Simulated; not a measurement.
# C4H4FNS2 at 3 levels of theory: results, times and hardware

C4H4FNS2 (SMILES NC1=CC(=S)C(F)S1) has 12 atoms, and is taken here as neutral and with spin multiplicity 1. A run at the CCSD(T)/def2-SVP level (140 basis functions) finished in 63 s, on 2 threads of an Arm Neoverse V1. Every run below took under five minutes.

Neighbour distances include: C–S 1.66 to 1.87 Å, C–F 1.37 Å, C–N 1.35 Å, C–C 1.39 to 1.54 Å. Single points, run with an electronic-structure code. Each run used 2 threads of an Arm Neoverse V1.
- MP2 (def2-TZVPP, 326 functions; 16 frozen orbitals): 23 s; energy −1104.28497 hartree, correlation energy −1.42761 hartree
- CCSD(T) (def2-SVP, 140 functions; 16 frozen orbitals): 63 s; energy −1103.43760 hartree, correlation energy −1.22149 hartree

No ratio is drawn from the two times, since the runs differ in settings.

Another geometry was used too. Neighbour distances include: C–S 1.64 to 1.83 Å, C–F 1.36 Å, C–N 1.34 Å, C–C 1.37 to 1.52 Å. Single point, computed with an electronic-structure code. Settings: def2-SVP (140 functions); no search from other starts. r²SCAN-D4 took 4.2 s on 2 threads of an Arm Neoverse V1. Result: energy −1105.10257 hartree, HOMO–LUMO gap 2.27 eV.

The CCSD(T)/def2-SVP run was launched with `dft run input.yaml --threads 2 --pin off --max-ram 5220MiB --events-out events.jsonl --progress --plain --runs-dir runs`.

Each time is the wall time of a single run on a host shared with other jobs, which makes it rough. The program was a development build of December 2026, and later builds may differ in speed. Unless noted, its times include a search for a lower state from other starts. The results hold for the settings shown, and need not be converged.
